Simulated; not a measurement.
# NaMgScS3O12: results and run times by method

The system is a periodic cell of composition NaMgScS3O12. A run at the r²SCAN level (36 atoms, 3×3×3 k mesh) finished in 76 s, on 1 thread of an Intel Xeon 6975P-C (Granite Rapids). Every run below took under five minutes.

Cell: 36 atoms, space group R3c, edges of 9.173 Å, angles of 56.8°, 14.05 Å³ per atom. Single points with forces, stress, populations and field gradients, computed with an electronic-structure code. Settings: a 3×3×3 k mesh; no spin polarisation. Each one ran with 1 thread of an Intel Xeon 6975P-C (Granite Rapids).

| Method | Basis | Gap (eV) | Pressure (GPa) | Largest force (eV/Å) | Wall time |
| --- | --- | --- | --- | --- | --- |
| PBE | PAW, 420 eV | 4.33 | 0.8 | 0.375 | 42 s |
| r²SCAN | PAW, 500 eV | 4.86 | −3.7 | 0.367 | 76 s |

No cost ratio is given, since the runs differ in settings.

The r²SCAN run was launched with `dft run input.yaml --threads 1 --pin off --max-ram 2560MiB --backend cpu --events-out ev --progress --plain --runs-dir out`.

Times are wall-clock times, each measured once on a host shared with other jobs, which makes it rough. The times of the program are those of a development build of December 2026. Gaps are read on the k mesh, which can miss the band edges. Results belong to these settings; their convergence is not shown here.
